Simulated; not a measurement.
# How long does CCSD(T) take for Si6H?

Si6H has 7 atoms, and is taken here as neutral and with spin multiplicity 2. A run at the CCSD(T)/def2-SVP level (113 basis functions) finished in 12 s, on 4 threads of an Arm Neoverse V2, building on an earlier run. Every run below took under a minute.

Neighbour distances: Si–Si 2.31 to 2.61 Å, Si–H 1.53 Å. Single points, computed with an electronic-structure code. Settings: unrestricted; no search from other starts; started from an earlier run. Each one ran with 4 threads of an Arm Neoverse V2.

| Method | Basis | Energy (hartree) | Correlation energy (hartree) | Dipole (D) | Wall time | Notes |
| --- | --- | --- | --- | --- | --- | --- |
| LDA | def2-TZVP (228 functions) | −1730.63762 | – | – | 2.3 s |  |
| PBE-D4 | def2-TZVP (228 functions) | −1736.67582 | – | 0.25 | 5.5 s | also forces |
| r²SCAN-D4 | def2-TZVP (228 functions) | −1737.36509 | – | – | 14 s |  |
| BHLYP-D4 | def2-TZVP (228 functions) | −1737.49221 | – | – | 12 s |  |
| PBE0-D4 | def2-TZVP (228 functions) | −1736.80570 | – | – | 14 s |  |
| CCSD(T) | def2-SVP (113 functions) | −1734.07961 | −0.62709 | – | 12 s | 30 frozen orbitals |

No ratio to PBE-D4/def2-TZVP is drawn for the higher levels, since the runs differ in settings. ⟨S²⟩ of the unrestricted determinant reaches 0.93, against 0.75 for a pure spin state.

The CCSD(T)/def2-SVP run was launched with `dft run in.yaml --threads 4 --pin off --events-out ev --progress --plain --max-ram 4787MiB`.

Each time is the wall time of a single run on a shared host, where other jobs can slow it. The times of the program are those of a development build of December 2026. The results hold for the settings shown, and need not be converged.
